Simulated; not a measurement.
# V3Mn at 2 levels of theory: results, times and hardware

The system is a crystal of composition V3Mn. A relaxation of cell and atoms at the r²SCAN level (4 atoms, 4×4×4 k mesh) finished in 26 s, on 1 thread of a virtual AMD Turin (Zen 5).

Starting cell: 4 atoms, space group Pm-3m, edges of 3.816 Å, angles of 90°, 13.89 Å³ per atom. Relaxations of cell and atoms, computed with an electronic-structure code. Settings: a 4×4×4 k mesh; no spin polarisation.
- PBE (plane waves to 420 eV with PAW): 13 s on 1 thread of an Intel Xeon 6975P-C (Granite Rapids); relaxed volume 20.27 Å³/atom, no gap
- r²SCAN (plane waves to 500 eV with PAW): 26 s on 1 thread of a virtual AMD Turin (Zen 5); relaxed volume 19.76 Å³/atom, no gap

No ratio is drawn from the two times, since the runs differ in hardware and settings.

The r²SCAN run was launched with `dft run input.yaml --threads 1 --pin off --max-ram 3072MiB --backend cpu --events-out ev --progress --plain --runs-dir out`.

Each time is the wall time of a single run on a host shared with other jobs, which makes it rough. The times of the program are those of a development build of December 2026. Results belong to these settings; their convergence is not shown here.
